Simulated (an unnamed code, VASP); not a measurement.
# How long does r²SCAN take for LuAs2N3?

The system is a crystal of composition LuAs2N3. A relaxation of cell and atoms at the r²SCAN+rVV10 level (6 atoms, 6×6×8 k mesh) needed 3.5 min in the unnamed code, on 2 threads of an Arm Neoverse N1.

Starting cell: 6 atoms, space group Cmmm, edges of 6.335, 6.335 and 3.107 Å, angles of 90°, 90° and 143.4°, 12.40 Å³ per atom. Relaxation of cell and atoms, run with the unnamed code. Further output: fields on a grid. Settings: plane waves to 500 eV with PAW; a 6×6×8 k mesh; no spin polarisation. r²SCAN+rVV10 took 3.5 min on 2 threads of an Arm Neoverse N1. Result: relaxed volume 12.40 Å³/atom, no gap.

The cell is the same as at the start above. Single point with forces, stress and fields on a grid, computed with VASP 6.6.1. Settings: plane waves to 600 eV with PAW (As, Lu, N); a 6×6×6 k mesh; no spin polarisation; PBEsol with 1 MPI rank on an Intel Xeon. Result: no gap, pressure 0.8 GPa, largest force 0.054 eV/Å.

The r²SCAN+rVV10 run was launched with `dft run input.yaml --threads 2 --pin off --max-ram 2211MiB --backend cpu --events-out ev --progress --plain --runs-dir out`.

Each time is the wall time of a single run on a host shared with other jobs, which makes it rough. The unnamed code was a development build of December 2026, and later builds may differ in speed. Results belong to these settings; their convergence is not shown here.
